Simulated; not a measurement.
# C2FLiZn: results and run times by method

C2FLiZn has 5 atoms, and is taken here as neutral and with spin multiplicity 3, which need not be its ground state. A run at the r²SCAN-D4/def2-SVP level (82 basis functions) took 12 s, on 1 thread of an Intel Xeon at 2.5 GHz (Skylake/Cascade Lake). Every run below took under a minute.

Neighbour distances include: Zn–F 2.13 Å, Zn–C 2.16 Å, Li–Zn 3.00 Å, C–C 1.22 Å. Single points, run with an electronic-structure code. Settings: unrestricted. Each one ran with 1 thread of an Intel Xeon at 2.5 GHz (Skylake/Cascade Lake).
- r²SCAN-D4 (def2-SVP, 82 functions; no search from other starts): 12 s; energy −1962.35339 hartree
- HF (STO-3G, 38 functions): 48 s; energy −1937.56949 hartree

No cost ratio is given, since the runs differ in settings. ⟨S²⟩ of the unrestricted determinant reaches 2.52, against 2.00 for a pure spin state.

The r²SCAN-D4/def2-SVP run was launched with `dft run input.yaml --threads 1 --pin off --max-ram 2610MiB --events-out events.jsonl --progress --plain --runs-dir runs`.

Times are wall-clock times, each measured once on a shared host, where other jobs can slow it. The program was a development build of December 2026, and later builds may differ in speed. Unless noted, its times include a search for a lower state from other starts. The results hold for the settings shown, and need not be converged.
